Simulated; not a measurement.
# How long does r²SCAN take for C2H6Al?

C2H6Al has 9 atoms, and is taken here with a charge of −1 and with spin multiplicity 1. A run at the r²SCAN-D4/def2-SVPD level (112 basis functions) took 1.4 s, on 2 threads of an Arm Neoverse V1. Every run below took under ten seconds.

Neighbour distances: Al–C 2.02 Å, C–C 1.21 Å, Al–H 1.62 to 1.63 Å, C–H 1.06 Å. No bond of normal length joins C2H4Al, H and H, which come within 0.80 Å. Single points, computed with an electronic-structure code. Each one ran with 2 threads of an Arm Neoverse V1.

| Method | Basis | Energy (hartree) | Wall time | Notes |
| --- | --- | --- | --- | --- |
| r²SCAN-D4 | def2-SVPD (112 functions) | −321.97520 | 1.4 s | no search from other starts |
| HF | STO-3G (25 functions) | −317.04774 | 0.08 s |  |

No cost ratio is given, since the runs differ in settings.

The r²SCAN-D4/def2-SVPD run was launched with `dft run input.yaml --threads 2 --pin off --max-ram 4350MiB --events-out events.jsonl --progress --plain --runs-dir runs`.

Each time is the wall time of a single run on a host shared with other jobs, which makes it rough. The times of the program are those of a development build of December 2026. Unless noted, its times include a search for a lower state from other starts. The results hold for the settings shown, and need not be converged.
